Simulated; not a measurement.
# C4H6O2 at 2 levels of theory: results, times and hardware

C4H6O2 has 12 atoms, and is taken here with a charge of −1 and with spin multiplicity 2. A run at the B2GP-PLYP/cc-pVTZ-DK level (264 basis functions) finished in 31 s, on 4 threads of an Intel Xeon 6975P-C (Granite Rapids). Every run below took under a minute.

Neighbour distances: C–O 1.20 Å, C–C 1.50 to 1.52 Å, C–H 1.09 to 1.11 Å. Single point with forces, run with an electronic-structure code. Settings: cc-pVTZ-DK (264 functions); unrestricted. B2GP-PLYP (6 frozen orbitals) took 31 s on 4 threads of an Intel Xeon 6975P-C (Granite Rapids). Result: energy −306.41072 hartree.

Another geometry was used too. Neighbour distances: C–O 1.02 to 1.38 Å, C–C 1.06 to 1.67 Å, C–H 0.94 to 1.32 Å. No bond of normal length joins C4H4O2, H and H, which come within 1.36 Å. The geometry need not be a minimum. Single point with forces, run with an electronic-structure code. Settings: pcseg-2 (264 functions); unrestricted. RPBE-D3(BJ) took 4.4 s on 4 threads of an Intel Xeon 6975P-C (Granite Rapids). Result: energy −306.14224 hartree.

The B2GP-PLYP/cc-pVTZ-DK run was launched with `dft run in.yaml --threads 4 --pin off --events-out ev --progress --plain --max-ram 10444MiB`.

Times are wall-clock times, each measured once on a shared host, where other jobs can slow it. The times of the program are those of a development build of December 2026. Unless noted, its times include a search for a lower state from other starts. The results hold for the settings shown, and need not be converged.
